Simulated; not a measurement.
# The cost of calculations on C2H2Se

C2H2Se (SMILES C1=C[Se]1) has 5 atoms, and is taken here as neutral and with spin multiplicity 3, which need not be its ground state. A run at the B3LYP/6-31G level (49 basis functions) finished in 5.5 s, on 2 threads of an Intel Xeon Platinum 8375C (Ice Lake). Every run below took under ten seconds.

Neighbour distances: C–Se 1.98 Å, C–C 1.27 Å, C–H 1.08 Å. Single point with forces, computed with an electronic-structure code. Settings: 6-31G (49 functions); unrestricted. B3LYP took 5.5 s on 2 threads of an Intel Xeon Platinum 8375C (Ice Lake). Result: energy −2478.39881 hartree, dipole 1.01 D.

Another geometry was used too. Neighbour distances: C–Se 2.00 Å, C–C 1.28 Å, C–H 1.06 Å. Single point, run with an electronic-structure code. Settings: def2-SVP (70 functions); unrestricted; no search from other starts. r²SCAN-D4 took 1.9 s on 2 threads of an Arm Neoverse V1. Result: energy −2478.35578 hartree.

The B3LYP/6-31G run was launched with `dft run in.yaml --threads 2 --pin off --events-out ev --progress --plain --max-ram 4352MiB`.

Each time is the wall time of a single run on a shared host, where other jobs can slow it. The program was a development build of December 2026, and later builds may differ in speed. Unless noted, its times include a search for a lower state from other starts. Results belong to these settings; their convergence is not shown here.
